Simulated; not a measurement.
# Timings for CH10N2Si3: r²SCAN, CCSD(T) and more

CH10N2Si3 (SMILES N[SiH]1N[SiH2]C[SiH2]1) has 16 atoms, and is taken here as neutral and with spin multiplicity 1. A run at the CCSD(T)/def2-SVP level (146 basis functions) took 19 s, on 4 threads of an Arm Neoverse V1. Every run below took under a minute.

Neighbour distances include: Si–Si 2.36 Å, Si–N 1.74 to 1.77 Å, Si–C 1.90 to 1.91 Å, Si–H 1.51 Å. Single points, run with an electronic-structure code. Each run used 4 threads of an Arm Neoverse V1.

| Method | Basis | Energy (hartree) | Correlation energy (hartree) | Wall time | Notes |
| --- | --- | --- | --- | --- | --- |
| MP2 | def2-TZVPP (359 functions) | −1020.54983 | −0.96417 | 9.3 s | 18 frozen orbitals |
| CCSD(T) | def2-SVP (146 functions) | −1019.96415 | −0.87115 | 19 s | 18 frozen orbitals |

No ratio is drawn from the two times, since the runs differ in settings.

Another geometry was used too. Neighbour distances include: Si–Si 2.29 Å, Si–N 1.73 to 1.74 Å, Si–C 1.90 to 1.91 Å, Si–H 1.47 to 1.48 Å. Single point, run with an electronic-structure code. Settings: def2-SVP (146 functions); no search from other starts. r²SCAN-D4 took 2.2 s on 4 threads of an Arm Neoverse V1. Result: energy −1021.63681 hartree.

The CCSD(T)/def2-SVP run was launched with `dft run input.yaml --threads 4 --pin off --max-ram 7830MiB --events-out events.jsonl --progress --plain --runs-dir runs`.

Each time is the wall time of a single run on a host shared with other jobs, which makes it rough. The times of the program are those of a development build of December 2026. Unless noted, its times include a search for a lower state from other starts. The results hold for the settings shown, and need not be converged.
